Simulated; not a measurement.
# C2H4AlF: results and run times by method

C2H4AlF has 8 atoms, and is taken here as neutral and with spin multiplicity 1. A run at the CCSD(T)/def2-TZVPP level (191 basis functions) needed 56 s, on 2 threads of an Arm Neoverse V1. Every run below took under a minute.

Neighbour distances include: Al–C 1.86 to 1.87 Å, C–F 1.33 Å, C–C 1.35 Å, Al–H 1.57 Å. No bond of normal length joins C2H2AlF and H2, which come within 2.47 Å. Single points, computed with an electronic-structure code. Settings: def2-TZVPP (191 functions). Each one ran with 2 threads of an Arm Neoverse V1.

| Method | Energy (hartree) | Correlation energy (hartree) | HOMO–LUMO gap (eV) | Wall time | Notes |
| --- | --- | --- | --- | --- | --- |
| PBE-D4 | −420.52430 | – | – | 1.9 s |  |
| r²SCAN-D4 | −420.74050 | – | – | 4.2 s |  |
| B3LYP-D4 | −420.89199 | – | – | 2.7 s |  |
| PBE0-D4 | −420.54962 | – | 6.78 | 2.6 s |  |
| ωB97M-V | −420.77473 | – | – | 8.5 s |  |
| CCSD(T) | −420.09264 | −0.71449 | – | 56 s | 8 frozen orbitals |

At the same numerical settings on the same kind of machine, r²SCAN-D4 took about 2.2 times as long as PBE-D4, ωB97M-V about 4.4 times and CCSD(T) about 28 times.

The CCSD(T) run was launched with `dft run in.yaml --threads 2 --pin off --events-out ev --progress --plain --max-ram 4352MiB`.

Each time is the wall time of a single run on a host shared with other jobs, which makes it rough. The times of the program are those of a development build of December 2026. Unless noted, its times include a search for a lower state from other starts. Results belong to these settings; their convergence is not shown here.
